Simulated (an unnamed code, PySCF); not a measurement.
# The cost of calculations on C4H7BF2

C4H7BF2 (SMILES C=CC(C)B(F)F) has 14 atoms, and is taken here as neutral and with spin multiplicity 1.

Neighbour distances: B–F 1.32 Å, C–C 1.32 to 1.54 Å, B–C 1.59 Å, C–H 1.08 to 1.09 Å. Single points, computed with the unnamed code. Each run used 4 threads of an Arm Neoverse V1.
- r²SCAN-D4 (def2-SVP, 133 functions; no search from other starts): 1.6 s; energy −380.79448 hartree
- HF (STO-3G, 42 functions): 0.16 s; energy −374.24057 hartree

No cost ratio is given, since the runs differ in settings.

Another geometry was used too. Neighbour distances: B–F 1.32 Å, C–C 1.33 to 1.53 Å, B–C 1.57 Å, C–H 1.09 to 1.10 Å. NMR calculation, run with PySCF 2.14.0 (with in-house routines). Settings: pcSseg-1 (154 functions); density fitting; PBE0. Result: mean C shielding 105.1 ppm, mean H shielding 28.13 ppm, HOMO–LUMO gap 7.03 eV.

The r²SCAN-D4/def2-SVP run was launched with `dft run input.yaml --threads 4 --pin off --max-ram 7830MiB --events-out events.jsonl --progress --plain --runs-dir runs`.

Times are wall-clock times, each measured once on a host shared with other jobs, which makes it rough. The unnamed code was a development build of December 2026, and later builds may differ in speed. Unless noted, its times include a search for a lower state from other starts. The results hold for the settings shown, and need not be converged.
